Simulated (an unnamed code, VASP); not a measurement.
In2Al3Sb5 at 2 levels of theory: results, times and hardware

The system is a slab of composition In2Al3Sb5. A relaxation of the atoms at the r²SCAN level (10 atoms, 6×4×1 k mesh) needed 14 min in the unnamed code, on 1 thread of an Arm Neoverse V2.

Starting cell: 10 atoms, edges of 4.498, 6.358 and 23.996 Å, angles of 90°. Relaxation of the atoms, computed with the unnamed code. Further output: fields on a grid. Settings: plane waves to 500 eV with PAW; a 6×4×1 k mesh; no spin polarisation. r²SCAN took 14 min on 1 thread of an Arm Neoverse V2. Result: gap 0.75 eV.

Another structure of this composition: 10 atoms, edges of 4.506, 6.349 and 27.012 Å, angles of 90°. Single point with forces and stress, computed with VASP 6.6.1. Settings: plane waves to 400 eV with PAW (Al, In_d, Sb); a 6×4×1 k mesh; no spin polarisation; PBEsol. Result: gap 0.28 eV, largest force 1.390 eV/Å.

The forces show that the atoms are well away from equilibrium.

The r²SCAN run was launched with:
    dft run input.yaml --threads 1 --pin off --max-ram 2560MiB --backend cpu --events-out ev --progress --plain --runs-dir out

Each time is the wall time of a single run on a shared host, where other jobs can slow it. The times of the unnamed code are those of a development build of December 2026. Gaps lie between the cell's highest filled and lowest empty level on the k mesh. The results hold for the settings shown, and need not be converged.
